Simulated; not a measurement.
# Timings for CH3NNa: PBE, CCSD(T) and more

CH3NNa has 6 atoms, and is taken here as neutral and with spin multiplicity 2. A run at the CCSD(T)/def2-TZVPP level (136 basis functions) finished in 69 s, on 2 threads of an Arm Neoverse V2. Every run below took under five minutes.

Neighbour distances: Na–C 2.43 Å, C–N 1.33 Å, N–H 1.01 Å, C–H 1.10 Å. Single points, run with an electronic-structure code. Settings: def2-TZVPP (136 functions); unrestricted. Each run used 2 threads of an Arm Neoverse V2.

| Method | Energy (hartree) | Correlation energy (hartree) | Wall time | Notes |
| --- | --- | --- | --- | --- |
| PBE-D4 | −256.67818 | – | 4.6 s |  |
| r²SCAN-D4 | −256.82102 | – | 9.5 s |  |
| B3LYP-D4 | −256.93174 | – | 4.3 s |  |
| PBE0-D4 | −256.69276 | – | 4.4 s |  |
| ωB97M-V | −256.84037 | – | 18 s |  |
| CCSD(T) | −256.45344 | −0.57315 | 69 s | 3 frozen orbitals |

No ratio to PBE-D4 is drawn for the higher levels, because of different settings or searches for a lower state.

The CCSD(T) run was launched with `dft run in.yaml --threads 2 --pin off --events-out ev --progress --plain --max-ram 4352MiB`.

Each time is the wall time of a single run on a shared host, where other jobs can slow it. The times of the program are those of a development build of December 2026. Unless noted, its times include a search for a lower state from other starts. The results hold for the settings shown, and need not be converged.
